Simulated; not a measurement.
# C2H7FGeO at 11 levels of theory: results, times and hardware

C2H7FGeO (SMILES [CH3][Ge]([CH3])([OH])[F]) has 12 atoms, and is taken here as neutral and with spin multiplicity 1. A run at the CCSD(T)/def2-TZVPP level (270 basis functions) took 24 s, on one NVIDIA H100 GPU and 2 threads of an AMD EPYC 7R13 (Zen 3). Every run below took under a minute.

Neighbour distances include: Ge–F 1.75 Å, Ge–O 1.77 Å, Ge–C 1.93 to 1.94 Å, O–H 0.96 Å. Single points, run with an electronic-structure code.

| Method | Basis | Energy (hartree) | Correlation energy (hartree) | HOMO–LUMO gap (eV) | Dipole (D) | Wall time | Hardware | Notes |
| --- | --- | --- | --- | --- | --- | --- | --- | --- |
| BLYP-D4 | def2-TZVPP (270 functions) | −2332.70308 | – | 6.53 | – | 3.1 s | 2 threads, AMD EPYC 7R13 (Zen 3) |  |
| revPBE-D4 | def2-TZVPP (270 functions) | −2332.47700 | – | 6.69 | – | 2.9 s | 2 threads, AMD EPYC 7R13 (Zen 3) |  |
| B97M-V | def2-TZVPP (270 functions) | −2332.25786 | – | 7.32 | – | 13 s | 2 threads, AMD EPYC 7R13 (Zen 3) |  |
| r²SCAN-D4 | def2-TZVPP (270 functions) | −2332.56993 | – | 7.68 | 2.27 | 7.0 s | 2 threads, AMD EPYC 7R13 (Zen 3) | also forces |
| HSE06-D4 | def2-TZVPP (270 functions) | −2332.15944 | – | 8.28 | – | 6.0 s | 2 threads, AMD EPYC 7R13 (Zen 3) |  |
| LC-ωPBE | def2-TZVPP (270 functions) | −2332.29063 | – | 13.92 | – | 4.3 s | 2 threads, AMD EPYC 7R13 (Zen 3) |  |
| PBE0-D4 | def2-TZVPP (270 functions) | −2332.17190 | – | 9.06 | – | 6.0 s | 2 threads, AMD EPYC 7R13 (Zen 3) |  |
| PBE-QIDH | def2-TZVPP (270 functions) | −2331.81284 | – | – | – | 11 s | 2 threads, AMD EPYC 7R13 (Zen 3) | 13 frozen orbitals |
| MP2 | def2-QZVPP (527 functions) | −2331.17905 | −1.43522 | – | – | 8.0 s | 1 × NVIDIA H100 + 2 threads, AMD EPYC 7R13 (Zen 3) | 13 frozen orbitals |
| RPA@PBE | def2-TZVPP (270 functions) | −2331.34941 | −1.73265 | – | – | 9.0 s | 2 threads, AMD EPYC 7R13 (Zen 3) | 13 frozen orbitals |
| CCSD(T) | def2-TZVPP (270 functions) | −2330.86029 | −1.17073 | – | – | 24 s | 1 × NVIDIA H100 + 2 threads, AMD EPYC 7R13 (Zen 3) | 13 frozen orbitals |

With matching settings and hardware, PBE0-D4/def2-TZVPP took about 1.9 times as long as BLYP-D4/def2-TZVPP, PBE-QIDH/def2-TZVPP about 3.4 times and RPA@PBE/def2-TZVPP about 2.9 times. No ratio to BLYP-D4/def2-TZVPP is drawn for r²SCAN-D4/def2-TZVPP, MP2/def2-QZVPP or CCSD(T)/def2-TZVPP, since the runs differ in hardware or settings.

The CCSD(T)/def2-TZVPP run was launched with `dft run in.yaml --threads 2 --pin off --events-out ev --progress --plain --max-ram 32768MiB --backend cuda --devices 0, --max-vram 18GiB`.

Times are wall-clock times, each measured once on a shared host, where other jobs can slow it. Other jobs may have used the GPU too. The times of the program are those of a development build of December 2026. Unless noted, its times include a search for a lower state from other starts. The results hold for the settings shown, and need not be converged.
